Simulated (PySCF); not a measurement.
# How long does B3LYP take for C5H8O2S?

C5H8O2S (SMILES O=C1CCC(S)CO1) has 16 atoms, and is taken here as neutral and with spin multiplicity 1. A run at the B3LYP/def2-SVP level (156 basis functions) needed 9.2 s in PySCF, on 1 thread of an Arm Neoverse V2. Every run below took under a minute.

Neighbour distances include: C–S 1.84 Å, C–O 1.20 to 1.41 Å, C–C 1.51 to 1.54 Å, S–H 1.33 Å. NMR calculation, computed with PySCF 2.14.0 (with in-house routines). Settings: pcSseg-1 (183 functions); density fitting; continuum solvent, chloroform. ωB97X-D took 27 s on 1 thread of an Arm Neoverse V2. Result: mean C shielding 114.8 ppm, mean H shielding 28.67 ppm, HOMO–LUMO gap 10.93 eV.

The geometry is the same as above. Single point, run with PySCF 2.14.0 (with in-house routines). Settings: def2-SVP (156 functions); density fitting; continuum solvent, chloroform. B3LYP took 9.2 s on 1 thread of an Arm Neoverse V2. Result: energy −743.63396 hartree, HOMO–LUMO gap 6.65 eV, dipole 4.91 D.

Times are wall-clock times, each measured once on a host shared with other jobs, which makes it rough. The results hold for the settings shown, and need not be converged.
